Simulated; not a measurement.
# What r²SCAN and CCSD(T) cost for C4H4BrFO3

C4H4BrFO3 (SMILES O=C(O)COC(Br)=CF) has 13 atoms, and is taken here as neutral and with spin multiplicity 1. A run at the CCSD(T)/def2-SVP level (164 basis functions) needed 2.0 min, on 4 threads of an Arm Neoverse V1. Every run below took under five minutes.

Neighbour distances include: C–Br 1.90 Å, C–F 1.32 Å, C–O 1.20 to 1.40 Å, C–C 1.34 to 1.51 Å. Single points, computed with an electronic-structure code. Each one ran with 4 threads of an Arm Neoverse V1.

| Method | Basis | Energy (hartree) | Correlation energy (hartree) | Wall time | Notes |
| --- | --- | --- | --- | --- | --- |
| MP2 | def2-TZVPP (352 functions) | −3052.25453 | −1.84958 | 24 s | 17 frozen orbitals |
| CCSD(T) | def2-SVP (164 functions) | −3051.07180 | −1.55841 | 2.0 min | 17 frozen orbitals |

No cost ratio is given, since the runs differ in settings.

Another geometry was used too. Neighbour distances include: C–Br 1.92 Å, C–F 1.34 Å, C–O 1.19 to 1.41 Å, C–C 1.33 to 1.52 Å. Single point, computed with an electronic-structure code. Settings: def2-SVP (164 functions); no search from other starts. r²SCAN-D4 took 2.9 s on 4 threads of an Arm Neoverse V1. Result: energy −3053.54528 hartree.

The CCSD(T)/def2-SVP run was launched with `dft run input.yaml --threads 4 --pin off --max-ram 7830MiB --events-out events.jsonl --progress --plain --runs-dir runs`.

Times are wall-clock times, each measured once on a shared host, where other jobs can slow it. The times of the program are those of a development build of December 2026. Unless noted, its times include a search for a lower state from other starts. Results belong to these settings; their convergence is not shown here.
